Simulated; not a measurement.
# Timings for Si2H4SO2: LDA, CCSD(T) and more

Si2H4SO2 has 9 atoms, and is taken here as neutral and with spin multiplicity 1. A run at the CCSD(T)/def2-TZVPP level (244 basis functions) finished in 98 s, on 4 threads of an Arm Neoverse V2. Every run below took under five minutes.

Neighbour distances include: Si–S 2.11 Å, Si–Si 2.37 Å, Si–O 1.67 Å, S–H 1.35 Å. Single points, run with an electronic-structure code. Hardware for each run: 4 threads of an Arm Neoverse V2.

| Method | Basis | Energy (hartree) | Correlation energy (hartree) | HOMO–LUMO gap (eV) | Dipole (D) | Wall time | Notes |
| --- | --- | --- | --- | --- | --- | --- | --- |
| LDA | def2-TZVPP (244 functions) | −1125.55065 | – | 5.32 | – | 1.1 s |  |
| BLYP-D4 | def2-TZVPP (244 functions) | −1130.30448 | – | 5.44 | – | 2.2 s |  |
| B97M-V | def2-TZVPP (244 functions) | −1130.02875 | – | 6.09 | – | 8.0 s |  |
| r²SCAN-D4 | def2-TZVPP (244 functions) | −1130.17570 | – | 6.15 | 0.97 | 4.3 s | also forces |
| HSE06-D4 | def2-TZVPP (244 functions) | −1129.75696 | – | 6.82 | – | 3.2 s |  |
| PBE0-D4 | def2-TZVPP (244 functions) | −1129.78438 | – | 7.60 | – | 2.8 s |  |
| r²SCAN0-D4 | def2-TZVPP (244 functions) | −1130.14199 | – | 8.04 | – | 5.5 s |  |
| B2PLYP | def2-TZVPP (244 functions) | −1129.86352 | – | – | – | 4.5 s | 17 frozen orbitals |
| MP2 | def2-QZVPP (444 functions) | −1128.74259 | −0.94662 | – | – | 15 s | 17 frozen orbitals |
| RPA@PBE | def2-TZVPP (244 functions) | −1129.10885 | −1.42470 | – | – | 4.2 s | 17 frozen orbitals |
| CCSD(T) | def2-TZVPP (244 functions) | −1128.70630 | −0.94805 | – | – | 98 s | 17 frozen orbitals |

On like hardware and at like settings, B2PLYP/def2-TZVPP took about 3.9 times as long as LDA/def2-TZVPP, RPA@PBE/def2-TZVPP about 3.6 times and CCSD(T)/def2-TZVPP about 85 times. No ratio to LDA/def2-TZVPP is drawn for r²SCAN-D4/def2-TZVPP or MP2/def2-QZVPP, since the runs differ in settings.

The CCSD(T)/def2-TZVPP run was launched with `dft run in.yaml --threads 4 --pin off --events-out ev --progress --plain --max-ram 10444MiB`.

Times are wall-clock times, each measured once on a host shared with other jobs, which makes it rough. The program was a development build of December 2026, and later builds may differ in speed. Unless noted, its times include a search for a lower state from other starts. The results hold for the settings shown, and need not be converged.
